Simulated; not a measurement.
# CsLiCr2Te2S3 at 2 levels of theory: results, times and hardware

The system is a crystal of composition CsLiCr2Te2S3. A run at the r²SCAN level (9 atoms, 6×6×4 k mesh) needed 5.9 min, on 3 threads of an Intel Xeon Platinum 8259CL (Cascade Lake). Every run below took under ten minutes.

Cell: 9 atoms, space group Cm, edges of 6.209, 6.209 and 7.978 Å, angles of 101.5°, 101.5° and 113.1°, 29.30 Å³ per atom. Single points with forces, stress and populations, computed with an electronic-structure code. Settings: spin-polarised. Hardware for each run: 3 threads of an Intel Xeon Platinum 8259CL (Cascade Lake).

| Method | Basis | k mesh | Gap (eV) | Pressure (GPa) | Largest force (eV/Å) | Net moment (μB) | Wall time |
| --- | --- | --- | --- | --- | --- | --- | --- |
| PBE | PAW, 420 eV | 4×4×4 | none | 0.0 | 0.041 | 4.05 | 65 s |
| r²SCAN | PAW, 500 eV | 6×6×4 | none | 0.3 | 0.143 | 4.02 | 5.9 min |

No ratio is drawn from the two times, since the runs differ in settings.

The r²SCAN run was launched with `dft run input.yaml --threads 3 --pin off --max-ram 10752MiB --backend cpu --events-out ev --progress --plain --runs-dir out`.

Times are wall-clock times, each measured once on a host shared with other jobs, which makes it rough. The program was a development build of December 2026, and later builds may differ in speed. With spin, its times can include a search for a lower state. Some runs may not have reached the lowest state. The results hold for the settings shown, and need not be converged.
